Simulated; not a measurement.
# Timings for C4AlN4: PBE and PBE0

C4AlN4 has 9 atoms, and is taken here with a charge of −1 and with spin multiplicity 3, which need not be its ground state. A run at the PBE0-D4/def2-TZVPD level (339 basis functions) took 2.0 min, on 4 threads of an Arm Neoverse N1. Every run below took under five minutes.

Neighbour distances: Al–C 1.97 to 1.98 Å, C–N 1.17 Å. Single points, computed with an electronic-structure code. Settings: def2-TZVPD (339 functions); unrestricted; no search from other starts. Each run used 4 threads of an Arm Neoverse N1.
- PBE-D4 (started from an earlier run): 47 s; energy −613.37360 hartree
- PBE0-D4: 2.0 min; energy −613.38791 hartree

No ratio is drawn from the two times, since the runs differ in settings. The highest filled level lies above zero in at least one run, where the extra charge is then held only by the finite basis.

The PBE0-D4 run was launched with `dft run in.yaml --threads 4 --pin off --events-out ev --progress --plain --max-ram 8704MiB`.

Each time is the wall time of a single run on a shared host, where other jobs can slow it. The times of the program are those of a development build of December 2026. The results hold for the settings shown, and need not be converged.
